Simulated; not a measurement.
# Timings for Sn2Si3: PBE and r²SCAN

The system is a crystal of composition Sn2Si3. A run at the r²SCAN level (5 atoms, 8×8×6 k mesh) finished in 64 s, on 1 thread of an Arm Neoverse N1. Every run below took under five minutes.

Cell: 5 atoms, space group P-4m2, edges of 3.925, 3.925 and 7.061 Å, angles of 90°, 21.75 Å³ per atom. Single points with forces and stress, computed with an electronic-structure code. Settings: an 8×8×6 k mesh; no spin polarisation. Each run used 1 thread of an Arm Neoverse N1.

| Method | Basis | Gap (eV) | Pressure (GPa) | Largest force (eV/Å) | Wall time | Notes |
| --- | --- | --- | --- | --- | --- | --- |
| PBE | PAW, 420 eV | none | 0.0 | 0.001 | 3.2 min | also bands on a path, DOS, Bader charges, populations and fields on a grid |
| r²SCAN | PAW, 500 eV | none | −1.3 | 0.047 | 64 s |  |

No cost ratio is given, since the runs differ in settings.

The r²SCAN run was launched with `dft run input.yaml --threads 1 --pin off --max-ram 2560MiB --backend cpu --events-out ev --progress --plain --runs-dir out`.

Times are wall-clock times, each measured once on a host shared with other jobs, which makes it rough. The program was a development build of December 2026, and later builds may differ in speed. The results hold for the settings shown, and need not be converged.
